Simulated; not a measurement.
# C2H3Si at 7 levels of theory: results, times and hardware

C2H3Si has 6 atoms, and is taken here as neutral and with spin multiplicity 2. A run at the CCSD(T)/def2-TZVPP level (146 basis functions) needed 32 s, on 2 threads of an Arm Neoverse V1. Every run below took under a minute.

Neighbour distances: Si–C 1.81 Å, C–C 1.34 Å, Si–H 1.51 Å, C–H 1.08 Å. Single points, run with an electronic-structure code. Settings: def2-TZVPP (146 functions); unrestricted. Each run used 2 threads of an Arm Neoverse V1.

| Method | Energy (hartree) | Correlation energy (hartree) | Wall time | Notes |
| --- | --- | --- | --- | --- |
| PBE-D4 | −367.17170 | – | 2.0 s |  |
| r²SCAN-D4 | −367.34846 | – | 4.3 s |  |
| B3LYP-D4 | −367.44944 | – | 2.4 s |  |
| PBE0-D4 | −367.20518 | – | 2.4 s |  |
| ωB97M-V | −367.36089 | – | 8.5 s |  |
| CCSD(T) | −366.79449 | −0.45699 | 32 s | 7 frozen orbitals |

No ratio to PBE-D4 is drawn for the higher levels, because of different settings or searches for a lower state.

Neighbour distances at the start: Si–C 1.84 Å, C–C 1.35 Å, Si–H 1.53 Å, C–H 1.10 Å. Geometry optimisation, run with an electronic-structure code. Settings: def2-TZVP; unrestricted. MP2 took 50 s on 1 thread of an Arm Neoverse V2. Result: energy −366.73593 hartree, correlation energy −0.39975 hartree.

The CCSD(T)/def2-TZVPP run was launched with `dft run in.yaml --threads 2 --pin off --events-out ev --progress --plain --max-ram 4352MiB`.

Times are wall-clock times, each measured once on a host shared with other jobs, which makes it rough. The times of the program are those of a development build of December 2026. Unless noted, its times include a search for a lower state from other starts. The results hold for the settings shown, and need not be converged.
